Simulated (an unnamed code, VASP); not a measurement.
# Be5Zn10Te5Se10: results and run times by method

The system is an interface cell of composition Be5Zn10Te5Se10. A run at the HSE06 level (30 atoms, 4×4×1 k mesh) needed 28 s in the unnamed code, on one NVIDIA GB200 GPU and 8 threads of an Arm Neoverse V2.

Cell: 30 atoms, edges of 3.983, 3.983 and 48.711 Å, angles of 90°, 90° and 120°. Single point with forces, populations and analysis of states, computed with the unnamed code. Settings: plane waves to 420 eV with PAW; a 4×4×1 k mesh; no spin polarisation. HSE06 took 28 s on one NVIDIA GB200 GPU and 8 threads of an Arm Neoverse V2. Result: gap 1.53 eV, largest force 0.168 eV/Å.

The cell is the same as above. Single point with forces, stress and fields on a grid, run with VASP 6.6.1. Settings: plane waves to 520 eV with PAW (Be, Se, Te, Zn); a 6×6×1 k mesh; no spin polarisation. PBEsol result: gap 0.52 eV, largest force 0.016 eV/Å.

The HSE06 run was launched with `dft run in.yaml --threads 8 --pin off --max-ram 118750MiB --runs-dir r --events-out ev --progress --plain --backend cuda --devices 0, --max-vram 170GiB`.

Times are wall-clock times, each measured once on a host shared with other jobs, which makes it rough. Other jobs may have used the GPU too. The times of the unnamed code are those of a development build of December 2026. Gaps lie between the cell's highest filled and lowest empty level on the k mesh. Results belong to these settings; their convergence is not shown here.
